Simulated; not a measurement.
Timings for C2FO2: HF and r²SCAN

C2FO2 (SMILES O=[C]O[C]F) has 5 atoms, and is taken here as neutral and with spin multiplicity 2. A run at the r²SCAN-D4/def2-SVP level (70 basis functions) needed 6.0 s, on 1 thread of an AMD EPYC (Zen 3). Every run below took under ten seconds.

Neighbour distances: C–F 1.36 Å, C–O 1.16 to 1.39 Å. Single points, run with an electronic-structure code. Settings: unrestricted. Each run used 1 thread of an AMD EPYC (Zen 3).

Method     Basis                    Energy (hartree)  Wall time  Notes
r²SCAN-D4  def2-SVP (70 functions)  −325.89789        6.0 s      no search from other starts
HF         STO-3G (25 functions)    −320.29387        2.3 s

No cost ratio is given, since the runs differ in settings. A busy host probably lengthened the run of HF/STO-3G.

The r²SCAN-D4/def2-SVP run was launched with:
    dft run input.yaml --threads 1 --pin off --max-ram 2610MiB --events-out events.jsonl --progress --plain --runs-dir runs

Times are wall-clock times, each measured once on a host shared with other jobs, which makes it rough. The times of the program are those of a development build of December 2026. Unless noted, its times include a search for a lower state from other starts. The results hold for the settings shown, and need not be converged.
